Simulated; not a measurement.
# The cost of calculations on Ga10PO18

The system is a supercell of composition Ga10PO18 with a charge of −1 per cell. A run at the HSE06 level (29 atoms, 1×1×1 shifted k mesh) needed 8.4 s, on 8 threads of an AMD EPYC 9R45 (Zen 5), building on an earlier run.

Cell: 29 atoms, edges of 9.250, 5.877 and 6.416 Å, angles of 103.3°, 103.9° and 90°, 11.34 Å³ per atom. Single points with forces, computed with an electronic-structure code. Settings: a 1×1×1 shifted k mesh; no spin polarisation. Each run used 8 threads of an AMD EPYC 9R45 (Zen 5).
- PBE (plane waves to 550 eV with PAW (an earlier set)): 1.8 s; gap 3.27 eV, largest force 0.025 eV/Å
- r²SCAN (plane waves to 500 eV with PAW (an earlier set)): 2.2 s; gap 3.84 eV, largest force 0.556 eV/Å
- HSE06 (plane waves to 420 eV with PAW (an earlier set); started from an earlier run; also populations and analysis of states): 8.4 s; gap 5.09 eV, largest force 0.810 eV/Å

No ratio to PBE is drawn for r²SCAN or HSE06, since the runs differ in settings.

The HSE06 run was launched with `dft run input.yaml --threads 8 --pin off --max-ram 18841MiB --backend cpu --events-out ev --progress --plain --runs-dir out`.

Each time is the wall time of a single run on a host shared with other jobs, which makes it rough. The program was a development build of December 2026, and later builds may differ in speed. Gaps lie between the cell's highest filled and lowest empty level on the k mesh. The 1×1×1 mesh is coarse, and a denser one would cost more. The results hold for the settings shown, and need not be converged.
